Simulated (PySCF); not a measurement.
# C4H10N: results and run times by method

C4H10N (SMILES [CH2]CCCN) has 15 atoms, and is taken here as neutral and with spin multiplicity 2. A run at the B3LYP-D3(BJ)/def2-TZVP level (215 basis functions) finished in 19 s in PySCF, on 1 thread of an Arm Neoverse V1. Every run below took under a minute.

Neighbour distances: C–N 1.45 Å, C–C 1.48 to 1.53 Å, N–H 1.02 Å, C–H 1.09 to 1.11 Å. Single points, computed with PySCF 2.14.0 (with in-house routines). Settings: def2-TZVP (215 functions); unrestricted; density fitting. Each run used 1 thread of an Arm Neoverse V1.

| Method | Energy (hartree) | Dipole (D) | Wall time |
| --- | --- | --- | --- |
| B3LYP-D3(BJ) | −213.23376 | 1.58 | 19 s |
| PBE0-D3(BJ) | −212.95530 | 1.57 | 18 s |

No cost ratio is given, because of possibly different loads on the hosts.

Each time is the wall time of a single run on a shared host, where other jobs can slow it. Results belong to these settings; their convergence is not shown here.
